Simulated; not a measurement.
# C2P: results and run times by method

The system is a crystal of composition C2P. A run at the r²SCAN level (6 atoms, 14×14×14 k mesh) finished in 57 s, on 1 thread of an Intel Xeon Platinum 8488C (Sapphire Rapids).

Starting cell: 6 atoms, space group Immm, edges of 6.158 Å, angles of 156.1°, 114.9° and 70.5°, 14.17 Å³ per atom. Relaxation of cell and atoms, computed with an electronic-structure code. Settings: plane waves to 420 eV with PAW; a 7×7×7 k mesh; no spin polarisation. PBE took 58 s on 1 thread of an Intel Xeon Platinum 8488C (Sapphire Rapids). Result: relaxed volume 17.34 Å³/atom, no gap.

Another cell: 6 atoms, space group Immm, edges of 7.019 Å, angles of 159.6°, 120.2° and 63.9°, 17.25 Å³ per atom. Single point with forces and stress, computed with an electronic-structure code. Settings: plane waves to 500 eV with PAW; a 14×14×14 k mesh; no spin polarisation. r²SCAN took 57 s on 1 thread of an Intel Xeon Platinum 8488C (Sapphire Rapids). Result: no gap, pressure −1.7 GPa, largest force 0.208 eV/Å.

The r²SCAN run was launched with `dft run input.yaml --threads 1 --pin off --max-ram 2560MiB --backend cpu --events-out ev --progress --plain --runs-dir out`.

Each time is the wall time of a single run on a host shared with other jobs, which makes it rough. The times of the program are those of a development build of December 2026. Results belong to these settings; their convergence is not shown here.
